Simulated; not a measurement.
# Timings for Mg31AlSe32: PBEsol and HSE06

The system is a supercell of composition Mg31AlSe32 with a charge of −1 per cell. A run at the HSE06 level (64 atoms, 1×1×1 shifted k mesh) needed 27 s, on one NVIDIA GB200 GPU and 8 threads of an Arm Neoverse V2. Every run below took under a minute.

Cell: 64 atoms, edges of 10.899 Å, angles of 90°, 20.23 Å³ per atom. Single point with forces, populations and analysis of states, run with an electronic-structure code. Settings: plane waves to 420 eV with PAW; a 1×1×1 shifted k mesh; no spin polarisation; symmetry off. HSE06 took 27 s on one NVIDIA GB200 GPU and 8 threads of an Arm Neoverse V2. Result: gap 1.04 eV, largest force 0.164 eV/Å.

Starting cell: 64 atoms, edges of 10.899 Å, angles of 90°, 20.23 Å³ per atom. Its atoms' positions may differ from those above. Relaxation of the atoms, computed with an electronic-structure code. Further output: populations. Settings: plane waves to 420 eV with PAW; a 1×1×1 shifted k mesh; no spin polarisation; symmetry off. PBEsol took 4.2 s on one NVIDIA GB200 GPU and 8 threads of an Arm Neoverse V2. Result: gap 0.64 eV.

The HSE06 run was launched with `dft run in.yaml --threads 8 --pin off --max-ram 118750MiB --runs-dir r --events-out ev --progress --plain --backend cuda --devices 0, --max-vram 170GiB`.

Times are wall-clock times, each measured once on a shared host, where other jobs can slow it. Other jobs may have used the GPU too. The program was a development build of December 2026, and later builds may differ in speed. Gaps lie between the cell's highest filled and lowest empty level on the k mesh. Results belong to these settings; their convergence is not shown here.
